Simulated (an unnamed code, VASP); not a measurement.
# What r²SCAN cost for Os8

The system is a supercell of composition Os8. A relaxation of the atoms and part of the cell at the r²SCAN+rVV10 level (8 atoms, 24×24×6 k mesh) took 98 s in the unnamed code, on 4 threads of an Intel Xeon Platinum 8488C (Sapphire Rapids).

Starting cell: 8 atoms, edges of 2.729, 2.729 and 17.272 Å, angles of 90°, 90° and 120°, 13.92 Å³ per atom. Relaxation of the atoms and part of the cell, computed with the unnamed code. Further output: fields on a grid. Settings: plane waves to 500 eV with PAW (an earlier set); a 24×24×6 k mesh; no spin polarisation. r²SCAN+rVV10 took 98 s on 4 threads of an Intel Xeon Platinum 8488C (Sapphire Rapids). Result: relaxed volume 13.90 Å³/atom, no gap.

Another structure of this composition: 8 atoms, edges of 2.752, 2.752 and 17.418 Å, angles of 90°, 90° and 120°, 14.28 Å³ per atom. Single point with forces and stress, run with VASP 6.6.1. Settings: plane waves to 520 eV with PAW (Os); a 21×21×5 k mesh; no spin polarisation; PBE with 1 MPI rank on an AMD EPYC (Zen 5). Result: no gap, pressure −0.2 GPa.

The r²SCAN+rVV10 run was launched with `dft run input.yaml --threads 4 --pin off --max-ram 10240MiB --backend cpu --events-out ev --progress --plain --runs-dir out`.

Each time is the wall time of a single run on a shared host, where other jobs can slow it. The times of the unnamed code are those of a development build of December 2026. The results hold for the settings shown, and need not be converged.
